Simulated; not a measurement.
# AlSnH3F: results and run times by method

AlSnH3F has 6 atoms, and is taken here as neutral and with spin multiplicity 2. A run at the CCSD(T)/def2-SVP level (73 basis functions) needed 25 s, on 1 thread of an Arm Neoverse N1.

Neighbour distances: Al–Sn 2.85 Å, Al–F 1.67 Å, Sn–H 1.95 Å, Al–H 1.58 to 1.75 Å. Single points, computed with an electronic-structure code. Settings: unrestricted; core potential. Hardware for each run: 1 thread of an Arm Neoverse N1.

| Method | Basis | Energy (hartree) | Correlation energy (hartree) | Dipole (D) | Wall time | Notes |
| --- | --- | --- | --- | --- | --- | --- |
| PBE0 | def2-TZVPD (166 functions) | −558.28274 | – | 3.04 | 21 s | also forces |
| MP2 | def2-TZVPP (165 functions) | −557.22528 | −0.64670 | – | 14 s | 10 frozen orbitals |
| CCSD(T) | def2-SVP (73 functions) | −556.74503 | −0.39010 | – | 25 s | 10 frozen orbitals |

No ratio to PBE0/def2-TZVPD is drawn for MP2/def2-TZVPP or CCSD(T)/def2-SVP, since the runs differ in settings.

Another geometry was used too. Neighbour distances: Al–Sn 2.69 Å, Al–F 1.64 Å, Sn–H 2.12 Å, Al–H 1.55 to 1.76 Å. Single point, run with an electronic-structure code. Settings: def2-SVP (73 functions); unrestricted; no search from other starts; core potential. r²SCAN-D4 took 8.4 s on 1 thread of an Arm Neoverse N1. Result: energy −558.26900 hartree.

The CCSD(T)/def2-SVP run was launched with `dft run input.yaml --threads 1 --pin off --max-ram 2610MiB --events-out events.jsonl --progress --plain --runs-dir runs`.

Each time is the wall time of a single run on a host shared with other jobs, which makes it rough. The times of the program are those of a development build of December 2026. Unless noted, its times include a search for a lower state from other starts. The results hold for the settings shown, and need not be converged.
